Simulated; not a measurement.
# What PBE and CCSD(T) cost for SiS3

SiS3 has 4 atoms, and is taken here with a charge of −1 and with spin multiplicity 2. A run at the CCSD(T)/def2-TZVPD level (181 basis functions) needed 2.7 min, on 4 threads of an Arm Neoverse N1, building on an earlier run.

Neighbour distances: S–S 2.02 Å, Si–S 2.02 to 2.20 Å. Single points, computed with an electronic-structure code. Settings: def2-TZVPD (181 functions); unrestricted; no search from other starts; started from an earlier run. Each run used 4 threads of an Arm Neoverse N1.
- PBE-D4 (also forces): 8.0 s; energy −1483.58598 hartree
- r²SCAN-D4: 24 s; energy −1484.11972 hartree
- BHLYP-D4: 20 s; energy −1484.20869 hartree
- LC-ωPBE: 14 s; energy −1483.74472 hartree
- PBE0-D4: 19 s; energy −1483.68785 hartree
- CCSD(T) (20 frozen orbitals): 2.7 min; energy −1482.33703 hartree, correlation energy −0.70095 hartree

No ratio to PBE-D4 is drawn for the higher levels, since the runs differ in settings.

The CCSD(T) run was launched with `dft run in.yaml --threads 4 --pin off --events-out ev --progress --plain --max-ram 3916MiB`.

Each time is the wall time of a single run on a host shared with other jobs, which makes it rough. The program was a development build of December 2026, and later builds may differ in speed. The results hold for the settings shown, and need not be converged.
